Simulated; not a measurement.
# How long does CCSD(T) take for C6H2N2O?

C6H2N2O (SMILES C#Cc1nc(C#N)co1) has 11 atoms, and is taken here as neutral and with spin multiplicity 1. A run at the CCSD(T)/def2-SVP level (136 basis functions) took 59 s, on 2 threads of an Arm Neoverse V1. Every run below took under five minutes.

Neighbour distances: C–O 1.35 to 1.39 Å, C–N 1.17 to 1.39 Å, C–C 1.22 to 1.43 Å, C–H 1.08 to 1.09 Å. Single points, computed with an electronic-structure code. Each run used 2 threads of an Arm Neoverse V1.
- MP2 (def2-TZVPP, 307 functions; 9 frozen orbitals): 17 s; energy −413.69415 hartree, correlation energy −1.52266 hartree
- CCSD(T) (def2-SVP, 136 functions; 9 frozen orbitals): 59 s; energy −413.02751 hartree, correlation energy −1.32911 hartree

No cost ratio is given, since the runs differ in settings.

Another geometry was used too. Neighbour distances: C–O 1.34 to 1.36 Å, C–N 1.14 to 1.37 Å, C–C 1.20 to 1.41 Å, C–H 1.05 to 1.07 Å. Single point, run with an electronic-structure code. Settings: def2-SVP (136 functions); no search from other starts. r²SCAN-D4 took 3.3 s on 2 threads of an Arm Neoverse V1. Result: energy −413.91501 hartree, HOMO–LUMO gap 4.21 eV.

The CCSD(T)/def2-SVP run was launched with `dft run input.yaml --threads 2 --pin off --max-ram 5220MiB --events-out events.jsonl --progress --plain --runs-dir runs`.

Each time is the wall time of a single run on a shared host, where other jobs can slow it. The times of the program are those of a development build of December 2026. Unless noted, its times include a search for a lower state from other starts. Results belong to these settings; their convergence is not shown here.
